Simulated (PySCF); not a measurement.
# How long does PBE0 take for C4H7NNa?

C4H7NNa has 13 atoms, and is taken here with a charge of +1 and with spin multiplicity 1. A run at the PBE0-D3(BJ)/def2-TZVP level (229 basis functions) needed 10 s in PySCF, on 1 thread of an Arm Neoverse V1. Every run below took under a minute.

Neighbour distances: Na–N 2.25 Å, C–N 1.16 Å, C–C 1.45 to 1.54 Å, C–H 1.10 Å. Single points, computed with PySCF 2.14.0 (with in-house routines). Settings: def2-TZVP (229 functions); density fitting. Hardware for each run: 1 thread of an Arm Neoverse V1.

| Method | Energy (hartree) | HOMO–LUMO gap (eV) | Wall time |
| --- | --- | --- | --- |
| BLYP-D3(BJ) | −373.52207 | 5.51 | 23 s |
| BP86-D3(BJ) | −373.60919 | 6.20 | 22 s |
| M06-L | −373.57218 | 6.32 | 37 s |
| PBE0-D3(BJ) | −373.24297 | 7.85 | 10 s |

On like hardware and at like settings, PBE0-D3(BJ) took about 0.44 times as long as BLYP-D3(BJ). A ratio under one can come from fewer iterations or a quieter host. No ratio to BLYP-D3(BJ) is drawn for M06-L, since the runs differ in settings.

Times are wall-clock times, each measured once on a host shared with other jobs, which makes it rough. Results belong to these settings; their convergence is not shown here.
